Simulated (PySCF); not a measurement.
# Timings for C4H6F2Si: LC-ωPBE and PBE0

C4H6F2Si (SMILES FC1=CC[SiH2]C1F) has 13 atoms, and is taken here as neutral and with spin multiplicity 1. An NMR calculation at the PBE0/pcSseg-1 level (156 basis functions) needed 14 s in PySCF, on 1 thread of an AMD EPYC 7R13 (Zen 3). Every run below took under a minute.

Neighbour distances include: Si–C 1.91 to 1.93 Å, C–F 1.35 to 1.40 Å, C–C 1.32 to 1.50 Å, Si–H 1.46 Å. TDDFT calculation with polarisability, computed with PySCF 2.14.0 (with in-house routines). Settings: def2-SVPD (198 functions); density fitting. LC-ωPBE (6 singlets and 5 triplets; Tamm–Dancoff) took 33 s on 1 thread of an AMD EPYC 7R13 (Zen 3). Result: lowest singlet excitation 7.20 eV, HOMO–LUMO gap 12.09 eV.

The geometry is the same as above. NMR calculation, run with PySCF 2.14.0 (with in-house routines). Settings: pcSseg-1 (156 functions); density fitting; continuum solvent, cyclohexane. PBE0 took 14 s on 1 thread of an AMD EPYC 7R13 (Zen 3). Result: mean C shielding 88.3 ppm, mean H shielding 27.66 ppm, HOMO–LUMO gap 7.31 eV.

Each time is the wall time of a single run on a shared host, where other jobs can slow it. The results hold for the settings shown, and need not be converged.
